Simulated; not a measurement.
# C3H4BN at 4 levels of theory: results, times and hardware

C3H4BN (SMILES BC(=C)C#N) has 9 atoms, and is taken here as neutral and with spin multiplicity 1. A run at the CCSD(T)/def2-SVP level (90 basis functions) took 2.5 s, on 2 threads of an Intel Xeon 6975P-C (Granite Rapids). Every run below took under ten seconds.

Neighbour distances include: C–N 1.16 Å, C–C 1.36 to 1.44 Å, B–C 1.56 Å, C–H 1.09 to 1.10 Å. Single points, computed with an electronic-structure code. Each run used 2 threads of an Intel Xeon 6975P-C (Granite Rapids).

| Method | Basis | Energy (hartree) | Correlation energy (hartree) | HOMO–LUMO gap (eV) | Dipole (D) | Wall time | Notes |
| --- | --- | --- | --- | --- | --- | --- | --- |
| PBE0 | def2-TZVPD (221 functions) | −196.08603 | – | 5.65 | 4.13 | 3.3 s | also forces |
| MP2 | def2-TZVPP (211 functions) | −195.84082 | −0.74681 | – | – | 2.4 s | 5 frozen orbitals |
| CCSD(T) | def2-SVP (90 functions) | −195.55394 | −0.68096 | – | – | 2.5 s | 5 frozen orbitals |

No ratio to PBE0/def2-TZVPD is drawn for MP2/def2-TZVPP or CCSD(T)/def2-SVP, since the runs differ in settings.

Another geometry was used too. Neighbour distances include: C–N 1.15 Å, C–C 1.34 to 1.42 Å, B–C 1.55 Å, C–H 1.08 Å. Single point, computed with an electronic-structure code. Settings: def2-SVP (90 functions); no search from other starts. r²SCAN-D4 took 0.76 s on 2 threads of an Intel Xeon 6975P-C (Granite Rapids). Result: energy −195.98657 hartree, HOMO–LUMO gap 4.03 eV.

The CCSD(T)/def2-SVP run was launched with `dft run input.yaml --threads 2 --pin off --max-ram 5220MiB --events-out events.jsonl --progress --plain --runs-dir runs`.

Each time is the wall time of a single run on a host shared with other jobs, which makes it rough. The times of the program are those of a development build of December 2026. Unless noted, its times include a search for a lower state from other starts. Results belong to these settings; their convergence is not shown here.
